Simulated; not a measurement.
# How long does HSE06 take for Si17N23?

The system is a supercell of composition Si17N23 with a charge of −1 per cell. A run at the HSE06 level (40 atoms, 1×1×1 shifted k mesh) needed 20 s, on one NVIDIA H100 GPU and 2 threads of an AMD EPYC 7R13 (Zen 3). Every run below took under a minute.

Cell: 40 atoms, edges of 7.625, 7.625 and 8.731 Å, angles of 90°, 90° and 120°, 10.99 Å³ per atom. Single point with forces, populations and analysis of states, run with an electronic-structure code. Settings: plane waves to 420 eV with PAW; a 1×1×1 shifted k mesh; no spin polarisation; symmetry off. HSE06 took 20 s on one NVIDIA H100 GPU and 2 threads of an AMD EPYC 7R13 (Zen 3). Result: gap 0.75 eV, largest force 0.573 eV/Å.

At one k point in this cell, the results of HSE06 may be off. The forces show that the atoms are well away from equilibrium.

Starting cell: 40 atoms, edges of 7.625, 7.625 and 8.731 Å, angles of 90°, 90° and 120°, 10.99 Å³ per atom. Its atoms' positions may differ from those above. Relaxation of the atoms, computed with an electronic-structure code. Further output: populations. Settings: plane waves to 420 eV with PAW; a 1×1×1 shifted k mesh; no spin polarisation; symmetry off. PBEsol took 20 s on one NVIDIA H100 GPU and 2 threads of an AMD EPYC 7R13 (Zen 3). Result: gap 0.24 eV.

The HSE06 run was launched with `dft run in.yaml --threads 2 --pin off --max-ram 30400MiB --runs-dir r --events-out ev --progress --plain --backend cuda --devices 0, --max-vram 18GiB`.

Each time is the wall time of a single run on a host shared with other jobs, which makes it rough. Other jobs may have used the GPU too. The times of the program are those of a development build of December 2026. Gaps lie between the cell's highest filled and lowest empty level on the k mesh. The 1×1×1 mesh is coarse, and a denser one would cost more. Results belong to these settings; their convergence is not shown here.
